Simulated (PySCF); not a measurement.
# The cost of calculations on C5H5O

C5H5O (SMILES c1cc[o+]cc1) has 11 atoms, and is taken here with a charge of +1 and with spin multiplicity 1. An NMR calculation at the PBE0/pcSseg-1 level (127 basis functions) needed 9.2 s in PySCF, on 1 thread of an Arm Neoverse V1. Every run below took under a minute.

Neighbour distances: C–O 1.31 Å, C–C 1.38 to 1.39 Å, C–H 1.08 Å. NMR calculations with field gradients, run with PySCF 2.14.0 (with in-house routines). Settings: pcSseg-1 (127 functions); density fitting. Each one ran with 1 thread of an Arm Neoverse V1.

| Method | Mean C shielding (ppm) | Mean H shielding (ppm) | HOMO–LUMO gap (eV) | Wall time | Notes |
| --- | --- | --- | --- | --- | --- |
| B97-D | 31.2 | 22.71 | 4.15 | 16 s | also a triplet excitation |
| PBE0 | 28.9 | 22.33 | 6.03 | 9.2 s |  |

No cost ratio is given, since the runs differ in settings.

Times are wall-clock times, each measured once on a shared host, where other jobs can slow it. The results hold for the settings shown, and need not be converged.
